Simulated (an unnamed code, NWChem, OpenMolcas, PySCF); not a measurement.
The cost of calculations on C2H5BO

C2H5BO (SMILES B1CCO1) has 9 atoms, and is taken here as neutral and with spin multiplicity 1. A run at the CCSD(T)/def2-SVP level (81 basis functions) took 14 s in the unnamed code, on 1 thread of an Arm Neoverse V2.

Neighbour distances include: C–O 1.45 Å, B–O 1.36 Å, C–C 1.53 Å, B–C 1.58 Å. Single points, run with the unnamed code. Settings: def2-SVP (81 functions). Each one ran with 1 thread of an Arm Neoverse V2.

Method   Energy (hartree)  Correlation energy (hartree)  HOMO–LUMO gap (eV)  Wall time  Notes
PBE      −178.93564        –                             5.90                4.8 s
SVWN5    −177.60793        –                             5.78                3.3 s
r²SCAN   −179.05883        –                             6.58                8.4 s
HF       −178.06730        –                             15.56               1.8 s
B3LYP    −179.17312        –                             7.92                4.8 s
HSE06    −178.94733        –                             7.59                5.4 s
ωB97M-V  −179.08642        –                             12.80               45 s
B2PLYP   −178.97694        –                             –                   7.5 s      4 frozen orbitals
MP2      −178.60863        −0.54133                      –                   2.1 s      4 frozen orbitals
RPA@PBE  −178.91671        −0.88131                      –                   8.7 s      4 frozen orbitals
CCSD(T)  −178.66394        −0.59664                      –                   14 s       4 frozen orbitals

With matching settings and hardware, ωB97M-V took about 9.3 times as long as PBE, B2PLYP about 1.6 times and RPA@PBE about 1.8 times. No ratio to PBE is drawn for MP2 or CCSD(T), since the runs differ in settings. MP2 gives 91 % of the correlation energy of CCSD(T).

The geometry is the same as above. Single points, run with PySCF 2.14.0. Settings: def2-SVP (81 functions).

Method   Energy (hartree)  Correlation energy (hartree)  HOMO–LUMO gap (eV)  Dipole (D)  Hardware                         Notes
PBE      −178.93564        –                             5.91                1.75        1 thread, AMD EPYC 7R43 (Zen 3)
r²SCAN   −179.05883        –                             6.58                1.81        1 thread, AMD EPYC 7R43 (Zen 3)
HF       −178.06730        –                             15.56               1.98        1 thread, Arm Neoverse V2        also forces
B3LYP    −179.17312        –                             7.93                1.78        1 thread, AMD EPYC 7R43 (Zen 3)
B2PLYP   −178.97694        –                             –                   –           1 thread, AMD EPYC 7R43 (Zen 3)  4 frozen orbitals
CCSD(T)  −178.66394        −0.59664                      –                   –           1 thread, AMD EPYC 7R43 (Zen 3)  4 frozen orbitals

The geometry is the same as above. Single points, run with OpenMolcas 26.06. Settings: def2-SVP (81 functions). Each run used 1 thread of an Arm Neoverse V2.

Method   Energy (hartree)  Correlation energy (hartree)  HOMO–LUMO gap (eV)  Dipole (D)  Notes
PBE      −178.93564        –                             5.91                1.75        also forces
r²SCAN   −179.05883        –                             6.58                1.81        also forces
HF       −178.06730        –                             15.56               1.98        also forces
PBE0     −178.95730        –                             8.39                1.81        also forces
B2PLYP   −178.97694        –                             –                   –           4 frozen orbitals
MP2      −178.60863        −0.54133                      –                   –           4 frozen orbitals
CCSD(T)  −178.66394        −0.59664                      –                   –           4 frozen orbitals

MP2 gives 91 % of the correlation energy of CCSD(T).

The geometry is the same as above. Single points, run with NWChem 7.3.0.

Method   Basis                      Energy (hartree)  Correlation energy (hartree)  HOMO–LUMO gap (eV)  Dipole (D)  Hardware                                       Notes
BLYP     def2-SVPD (123 functions)  −179.10628        –                             5.88                1.77        1 thread, AMD EPYC 9R45 (Zen 5)                also forces
B3LYP    6-31G* (70 functions)      −179.30526        –                             –                   1.76        1 thread, AMD EPYC 9R45 (Zen 5)                Cartesian functions; also forces
MP2      def2-SVP (81 functions)    −178.60863        −0.54133                      –                   –           1 thread, Intel Xeon 6975P-C (Granite Rapids)  4 frozen orbitals; also forces
CCSD(T)  def2-SVP (81 functions)    −178.66394        −0.59664                      –                   –           1 thread, Intel Xeon 6975P-C (Granite Rapids)  4 frozen orbitals

No ratio to BLYP/def2-SVPD is drawn for B3LYP/6-31G*, MP2/def2-SVP or CCSD(T)/def2-SVP, since the runs differ in hardware or settings. MP2/def2-SVP gives 91 % of the correlation energy of CCSD(T)/def2-SVP.

The CCSD(T)/def2-SVP (unnamed code) run was launched with:
    dft run in.yaml --threads 1 --pin off --max-ram 3480MiB --events-out events.jsonl --progress --plain --runs-dir runs

Times are wall-clock times, each measured once on a host shared with other jobs, which makes it rough. The unnamed code was a development build of December 2026, and later builds may differ in speed. Unless noted, its times include a search for a lower state from other starts. Results belong to these settings; their convergence is not shown here.
